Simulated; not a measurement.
What PBEsol and HSE06 cost for Sn24O48F

The system is a supercell of composition Sn24O48F with a charge of +1 per cell. A run at the HSE06 level (73 atoms, 1×1×1 shifted k mesh) finished in 18 s, on one NVIDIA GB200 GPU and 8 threads of an Arm Neoverse V2. Every run below took under a minute.

Cell: 73 atoms, edges of 9.538, 9.538 and 9.636 Å, angles of 90°, 12.01 Å³ per atom. Single point with forces, populations and analysis of states, computed with an electronic-structure code. Settings: plane waves to 420 eV with PAW; a 1×1×1 shifted k mesh; no spin polarisation; symmetry off. HSE06 took 18 s on one NVIDIA GB200 GPU and 8 threads of an Arm Neoverse V2. Result: gap 3.93 eV, largest force 0.819 eV/Å.

The forces show that the atoms are well away from equilibrium.

Starting cell: 73 atoms, edges of 9.538, 9.538 and 9.636 Å, angles of 90°, 12.01 Å³ per atom. Its atoms' positions may differ from those above. Relaxation of the atoms, computed with an electronic-structure code. Further output: populations. Settings: plane waves to 420 eV with PAW; a 1×1×1 shifted k mesh; no spin polarisation; symmetry off. PBEsol took 18 s on one NVIDIA GB200 GPU and 8 threads of an Arm Neoverse V2. Result: gap 2.10 eV.

The HSE06 run was launched with:
    dft run in.yaml --threads 8 --pin off --max-ram 118750MiB --runs-dir r --events-out ev --progress --plain --backend cuda --devices 0, --max-vram 170GiB

Times are wall-clock times, each measured once on a host shared with other jobs, which makes it rough. Other jobs may have used the GPU too. The times of the program are those of a development build of December 2026. Gaps lie between the cell's highest filled and lowest empty level on the k mesh. Results belong to these settings; their convergence is not shown here.
